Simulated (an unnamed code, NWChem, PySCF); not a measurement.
# Timings for Si3NH8F: PBE, CCSD(T) and more

Si3NH8F (SMILES F[SiH2]N([SiH3])[SiH3]) has 13 atoms, and is taken here as neutral and with spin multiplicity 1. A run at the CCSD(T)/def2-TZVPP level (300 basis functions) took 13 min in the unnamed code, on 4 threads of an Arm Neoverse V2.

Neighbour distances: Si–F 1.60 Å, Si–N 1.71 to 1.74 Å, Si–H 1.48 to 1.49 Å. Single points, computed with the unnamed code. Hardware for each run: 4 threads of an Arm Neoverse V2.

| Method | Basis | Energy (hartree) | Correlation energy (hartree) | HOMO–LUMO gap (eV) | Dipole (D) | Wall time | Notes |
| --- | --- | --- | --- | --- | --- | --- | --- |
| LDA | def2-TZVPP (300 functions) | −1023.47948 | – | 5.42 | – | 1.7 s |  |
| BLYP-D4 | def2-TZVPP (300 functions) | −1028.08581 | – | 5.70 | – | 3.1 s |  |
| B97M-V | def2-TZVPP (300 functions) | −1027.84506 | – | 6.22 | – | 13 s |  |
| r²SCAN-D4 | def2-TZVPP (300 functions) | −1027.96128 | – | 6.27 | 1.25 | 6.5 s | also forces |
| HSE06-D4 | def2-TZVPP (300 functions) | −1027.55790 | – | 7.02 | – | 4.8 s |  |
| PBE0-D4 | def2-TZVPP (300 functions) | −1027.58598 | – | 7.80 | – | 4.5 s |  |
| r²SCANh-D4 | def2-TZVPP (300 functions) | −1027.94981 | – | 7.05 | – | 8.0 s |  |
| B2PLYP | def2-TZVPP (300 functions) | −1027.65312 | – | – | – | 8.0 s | 17 frozen orbitals |
| MP2 | def2-QZVPP (564 functions) | −1026.53439 | −0.90253 | – | – | 29 s | 17 frozen orbitals |
| RPA@PBE | def2-TZVPP (300 functions) | −1026.96591 | −1.44779 | – | – | 7.5 s | 17 frozen orbitals |
| CCSD(T) | def2-TZVPP (300 functions) | −1026.51917 | −0.92346 | – | – | 13 min | 17 frozen orbitals |

With matching settings and hardware, B2PLYP/def2-TZVPP took about 4.7 times as long as LDA/def2-TZVPP, RPA@PBE/def2-TZVPP about 4.4 times and CCSD(T)/def2-TZVPP about 460 times. No ratio to LDA/def2-TZVPP is drawn for r²SCAN-D4/def2-TZVPP or MP2/def2-QZVPP, since the runs differ in settings.

Neighbour distances: Si–F 1.60 Å, Si–N 1.71 to 1.74 Å, Si–H 1.48 to 1.49 Å. The geometry need not be a minimum. Single points, computed with the unnamed code.

| Method | Basis | Energy (hartree) | Correlation energy (hartree) | Wall time | Hardware | Notes |
| --- | --- | --- | --- | --- | --- | --- |
| PBE-D4 | def2-TZVPP (300 functions) | −1027.48651 | – | 4.1 s | 4 threads, AMD EPYC 7R13 (Zen 3) |  |
| MP2 | def2-QZVPP (564 functions) | −1026.53439 | −0.90253 | 8.6 s | 1 × NVIDIA H100 + 4 threads, AMD EPYC 7R13 (Zen 3) | 17 frozen orbitals |
| CCSD(T) | def2-TZVPP (300 functions) | −1026.51917 | −0.92346 | 8.5 s | 1 × NVIDIA H100 + 4 threads, AMD EPYC 7R13 (Zen 3) | 17 frozen orbitals |

No ratio to PBE-D4/def2-TZVPP is drawn for MP2/def2-QZVPP or CCSD(T)/def2-TZVPP, since the runs differ in hardware or settings. A busy host probably lengthened the runs of MP2/def2-QZVPP and CCSD(T)/def2-TZVPP.

Another geometry was used too. Neighbour distances: Si–F 1.61 Å, Si–N 1.73 to 1.75 Å, Si–H 1.45 to 1.47 Å. NMR calculations, computed with PySCF 2.14.0 (with in-house routines). Settings: density fitting. Each one ran with 1 thread of an Arm Neoverse V1.

| Method | Basis | Mean H shielding (ppm) | HOMO–LUMO gap (eV) | Notes |
| --- | --- | --- | --- | --- |
| HCTH407 | Sadlej pVTZ (216 functions) | 26.75 | 5.65 | continuum solvent, dimethylsulfoxide; also field gradients |
| B97-2 | aug-pcSseg-1 (223 functions) | 26.88 | 7.41 |  |

Neighbour distances: Si–F 1.60 Å, Si–N 1.71 to 1.74 Å, Si–H 1.48 to 1.49 Å. Single points with forces, computed with NWChem 7.3.0.

| Method | Basis | Energy (hartree) | HOMO–LUMO gap (eV) | Dipole (D) | Hardware | Notes |
| --- | --- | --- | --- | --- | --- | --- |
| SVWN5 | 6-31G* (98 functions) | −1023.30151 | – | 1.26 | 1 thread, Intel Xeon 6975P-C (Granite Rapids) |  |
| B3LYP | 6-31G* (103 functions) | −1028.00317 | 7.60 | 1.30 | 1 thread, AMD EPYC 9R45 (Zen 5) | Cartesian functions |

The CCSD(T)/def2-TZVPP (CPU) run was launched with `dft run in.yaml --threads 4 --pin off --events-out ev --progress --plain --max-ram 10444MiB`.

Each time is the wall time of a single run on a shared host, where other jobs can slow it. Other jobs may have used the GPU too. The unnamed code was a development build of December 2026, and later builds may differ in speed. Unless noted, its times include a search for a lower state from other starts. Results belong to these settings; their convergence is not shown here.
